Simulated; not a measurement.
# Timings for SiNH6O: PBE, CCSD(T) and more

SiNH6O (SMILES N[SiH3].[OH-]) has 9 atoms, and is taken here with a charge of −1 and with spin multiplicity 1. A run at the CCSD(T)/def2-TZVPPD level (227 basis functions) finished in 19 s, on 4 threads of an AMD EPYC 9R45 (Zen 5). Every run below took under a minute.

Neighbour distances: Si–N 1.77 Å, Si–H 1.53 to 1.62 Å, O–H 0.96 Å, N–H 1.01 Å. No bond of normal length joins HO and SiNH5, which come within 3.41 Å. Single points, computed with an electronic-structure code. Settings: def2-TZVPPD (227 functions). Each run used 4 threads of an AMD EPYC 9R45 (Zen 5).
- PBE-D4: 0.80 s; energy −422.80603 hartree
- r²SCAN-D4: 1.1 s; energy −422.99847 hartree
- B3LYP-D4: 0.85 s; energy −423.13839 hartree
- PBE0-D4: 0.75 s; energy −422.82189 hartree, HOMO–LUMO gap 2.90 eV
- ωB97M-V: 2.0 s; energy −423.00991 hartree
- CCSD(T) (7 frozen orbitals): 19 s; energy −422.41089 hartree, correlation energy −0.70390 hartree

With matching settings and hardware, ωB97M-V took about 1.9 times as long as r²SCAN-D4, and CCSD(T) about 18 times. No ratio to r²SCAN-D4 is drawn for B3LYP-D4 or PBE0-D4, because of a very short run.

The CCSD(T) run was launched with `dft run in.yaml --threads 4 --pin off --events-out ev --progress --plain --max-ram 9574MiB`.

Each time is the wall time of a single run on a host shared with other jobs, which makes it rough. The program was a development build of December 2026, and later builds may differ in speed. Unless noted, its times include a search for a lower state from other starts. Results belong to these settings; their convergence is not shown here.
